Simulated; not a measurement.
# The cost of calculations on CH5InSi

CH5InSi (SMILES C[SiH2][In]) has 8 atoms, and is taken here as neutral and with spin multiplicity 1. A run at the CCSD(T)/def2-TZVP level (148 basis functions) finished in 20 s, on 2 threads of an Arm Neoverse V2.

Neighbour distances: In–Si 2.80 Å, Si–C 1.92 Å, Si–H 1.52 Å, C–H 1.11 Å. Single points, computed with an electronic-structure code. Settings: core potential. Hardware for each run: 2 threads of an Arm Neoverse V2.
- PBE0 (def2-TZVPD, 181 functions; also forces): 4.2 s; energy −520.59127 hartree, HOMO–LUMO gap 3.20 eV, dipole 1.76 D
- CCSD(T) (def2-TZVP, 148 functions; 10 frozen orbitals): 20 s; energy −519.56068 hartree, correlation energy −0.61238 hartree

No cost ratio is given, since the runs differ in settings.

Another geometry was used too. Neighbour distances: In–Si 2.73 Å, Si–C 1.94 Å, Si–H 1.49 Å, C–H 1.09 to 1.10 Å. Single point, run with an electronic-structure code. Settings: def2-SVP (83 functions); no search from other starts; core potential. r²SCAN-D4 took 1.3 s on 2 threads of an Arm Neoverse V2. Result: energy −520.62056 hartree.

The CCSD(T)/def2-TZVP run was launched with `dft run input.yaml --threads 2 --pin off --max-ram 4350MiB --events-out events.jsonl --progress --plain --runs-dir runs`.

Times are wall-clock times, each measured once on a shared host, where other jobs can slow it. The times of the program are those of a development build of December 2026. Unless noted, its times include a search for a lower state from other starts. The results hold for the settings shown, and need not be converged.
